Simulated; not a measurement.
# How long does CCSD(T) take for CH6F2GeSi?

CH6F2GeSi (SMILES C[Si](F)(F)[GeH3]) has 11 atoms, and is taken here as neutral and with spin multiplicity 1. A run at the CCSD(T)/def2-TZVPP level (267 basis functions) took 7.0 s, on one NVIDIA H100 GPU and 2 threads of an AMD EPYC 7R13 (Zen 3).

Neighbour distances include: Ge–Si 2.38 Å, Si–F 1.60 Å, Si–C 1.85 Å, Ge–H 1.54 Å. Single points, computed with an electronic-structure code.

| Method | Basis | Energy (hartree) | Correlation energy (hartree) | HOMO–LUMO gap (eV) | Dipole (D) | Wall time | Hardware | Notes |
| --- | --- | --- | --- | --- | --- | --- | --- | --- |
| PBE-D4 | def2-TZVPP (267 functions) | −2607.45230 | – | 6.35 | 1.91 | 3.8 s | 2 threads, AMD EPYC 7R13 (Zen 3) | also forces |
| r²SCAN-D4 | def2-TZVPP (267 functions) | −2608.02760 | – | 6.93 | 1.94 | 7.5 s | 2 threads, AMD EPYC 7R13 (Zen 3) | also forces |
| B3LYP-D4 | def2-TZVPP (267 functions) | −2608.25275 | – | 8.02 | 1.97 | 8.5 s | 2 threads, AMD EPYC 7R13 (Zen 3) | also forces |
| PBE0-D4 | def2-TZVPP (267 functions) | −2607.54579 | – | 8.41 | – | 5.0 s | 2 threads, AMD EPYC 7R13 (Zen 3) |  |
| ωB97M-V | def2-TZVPP (267 functions) | −2607.94896 | – | 12.24 | 1.95 | 18 s | 2 threads, AMD EPYC 7R13 (Zen 3) | also forces |
| B2PLYP | def2-TZVPP (267 functions) | −2607.53244 | – | – | – | 9.0 s | 2 threads, AMD EPYC 7R13 (Zen 3) | 17 frozen orbitals |
| MP2 | def2-QZVPP (510 functions) | −2606.26513 | −1.39054 | – | – | 5.5 s | 1 × NVIDIA H100 + 2 threads, AMD EPYC 7R13 (Zen 3) | 17 frozen orbitals |
| CCSD(T) | def2-TZVPP (267 functions) | −2605.93709 | −1.12572 | – | – | 7.0 s | 1 × NVIDIA H100 + 2 threads, AMD EPYC 7R13 (Zen 3) | 17 frozen orbitals |

With matching settings and hardware, r²SCAN-D4/def2-TZVPP took about 2.0 times as long as PBE-D4/def2-TZVPP, and B3LYP-D4/def2-TZVPP about 2.2 times. No ratio to PBE-D4/def2-TZVPP is drawn for the other higher levels, because of different hardware or settings or possibly different loads on the hosts.

Neighbour distances at the start include: Ge–Si 2.38 Å, Si–F 1.64 Å, Si–C 1.86 Å, Ge–H 1.55 Å. Geometry optimisation, run with an electronic-structure code. Settings: def2-TZVP (214 functions). PBE0-D4 took 24 s on one NVIDIA H100 GPU and 2 threads of an AMD EPYC 7R13 (Zen 3). Result: energy −2607.54380 hartree, dipole 2.00 D.

The CCSD(T)/def2-TZVPP run was launched with `dft run in.yaml --threads 2 --pin off --events-out ev --progress --plain --max-ram 22528MiB --backend cuda --devices 0, --max-vram 18GiB`.

Each time is the wall time of a single run on a host shared with other jobs, which makes it rough. Other jobs may have used the GPU too. The program was a development build of December 2026, and later builds may differ in speed. Unless noted, its times include a search for a lower state from other starts. Results belong to these settings; their convergence is not shown here.
